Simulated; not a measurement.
# Timings for Si3H4O3Cl2: PBE, CCSD(T) and more

Si3H4O3Cl2 has 12 atoms, and is taken here with a charge of +1 and with spin multiplicity 2. A run at the CCSD(T)/def2-SVP level (152 basis functions) took 15 s, on one NVIDIA H100 GPU and 2 threads of an AMD EPYC 7R13 (Zen 3), building on an earlier run. Every run below took under a minute.

Neighbour distances: Si–Cl 2.05 Å, Si–O 1.66 to 1.69 Å, Si–H 1.50 Å. Single points, computed with an electronic-structure code. Settings: unrestricted; no search from other starts. Each one ran with one NVIDIA H100 GPU and 2 threads of an AMD EPYC 7R13 (Zen 3).

| Method | Basis | Energy (hartree) | Correlation energy (hartree) | Wall time | Notes |
| --- | --- | --- | --- | --- | --- |
| PBE-D4 | def2-TZVP (302 functions) | −2016.10834 | – | 6.5 s | started from an earlier run |
| PBE0-D4 | def2-TZVP (302 functions) | −2016.23908 | – | 6.5 s |  |
| PBE-QIDH | def2-TZVP (302 functions) | −2015.74292 | – | 8.5 s | 28 frozen orbitals; started from an earlier run |
| CCSD(T) | def2-SVP (152 functions) | −2013.12220 | −1.15068 | 15 s | 28 frozen orbitals; started from an earlier run |

No ratio to PBE-D4/def2-TZVP is drawn for PBE0-D4/def2-TZVP, PBE-QIDH/def2-TZVP or CCSD(T)/def2-SVP, because of different settings or a start from an earlier run. The T1 diagnostic reaches 0.060, so coupled cluster is less dependable here than usual.

The CCSD(T)/def2-SVP run was launched with `dft run in.yaml --threads 2 --pin off --events-out ev --progress --plain --max-ram 32768MiB --backend cuda --devices 0, --max-vram 18GiB`.

Times are wall-clock times, each measured once on a shared host, where other jobs can slow it. Other jobs may have used the GPU too. The program was a development build of December 2026, and later builds may differ in speed. The results hold for the settings shown, and need not be converged.
